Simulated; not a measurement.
# C4H8B2Si: results and run times by method

C4H8B2Si (SMILES BC1=CC=CB1[SiH3]) has 15 atoms, and is taken here as neutral and with spin multiplicity 1. A run at the CCSD(T)/def2-SVP level (142 basis functions) took 77 s, on 2 threads of an Intel Xeon at 2.5 GHz (Skylake/Cascade Lake). Every run below took under five minutes.

Neighbour distances include: B–Si 2.03 Å, C–C 1.37 to 1.49 Å, B–C 1.53 to 1.59 Å, Si–H 1.51 Å. Single points, computed with an electronic-structure code. Each run used 2 threads of an Intel Xeon at 2.5 GHz (Skylake/Cascade Lake).

| Method | Basis | Energy (hartree) | Correlation energy (hartree) | Wall time | Notes |
| --- | --- | --- | --- | --- | --- |
| MP2 | def2-TZVPP (340 functions) | −495.36943 | −0.94225 | 59 s | 11 frozen orbitals |
| CCSD(T) | def2-SVP (142 functions) | −494.99161 | −0.88596 | 77 s | 11 frozen orbitals |

No ratio is drawn from the two times, since the runs differ in settings.

Another geometry was used too. Neighbour distances include: B–Si 1.96 Å, C–C 1.35 to 1.46 Å, B–C 1.52 to 1.57 Å, Si–H 1.47 Å. Single point, run with an electronic-structure code. Settings: def2-SVP (142 functions); no search from other starts. r²SCAN-D4 took 11 s on 2 threads of an Intel Xeon at 2.5 GHz (Skylake/Cascade Lake). Result: energy −495.93238 hartree, HOMO–LUMO gap 2.19 eV.

The CCSD(T)/def2-SVP run was launched with `dft run input.yaml --threads 2 --pin off --max-ram 5220MiB --events-out events.jsonl --progress --plain --runs-dir runs`.

Times are wall-clock times, each measured once on a host shared with other jobs, which makes it rough. The program was a development build of December 2026, and later builds may differ in speed. Unless noted, its times include a search for a lower state from other starts. Results belong to these settings; their convergence is not shown here.
